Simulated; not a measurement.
# Ti3C2O2: results and run times by method

The system is a sheet of composition Ti3C2O2. A run at the HSE06 level (7 atoms, 9×9×1 k mesh) needed 25 s, on 8 threads of an Intel Xeon Gold 6455B (Sapphire Rapids). Every run below took under a minute.

Cell: 7 atoms, edges of 3.035, 3.035 and 37.040 Å, angles of 90°, 90° and 120°. Single points, run with an electronic-structure code. Settings: no spin polarisation. Hardware for each run: 8 threads of an Intel Xeon Gold 6455B (Sapphire Rapids).
- PBE (plane waves to 420 eV with PAW; 14×14×1 mesh): 1.5 s; no gap
- r²SCAN (plane waves to 500 eV with PAW; 14×14×1 mesh; also fields on a grid): 4.1 s; no gap
- HSE06 (plane waves to 420 eV with PAW; 9×9×1 mesh): 25 s; no gap

No ratio to PBE is drawn for r²SCAN or HSE06, since the runs differ in settings.

The HSE06 run was launched with `dft run input.yaml --threads 8 --pin off --max-ram 24576MiB --backend cpu --events-out ev --progress --plain --runs-dir out`.

Each time is the wall time of a single run on a host shared with other jobs, which makes it rough. The program was a development build of December 2026, and later builds may differ in speed. Results belong to these settings; their convergence is not shown here.
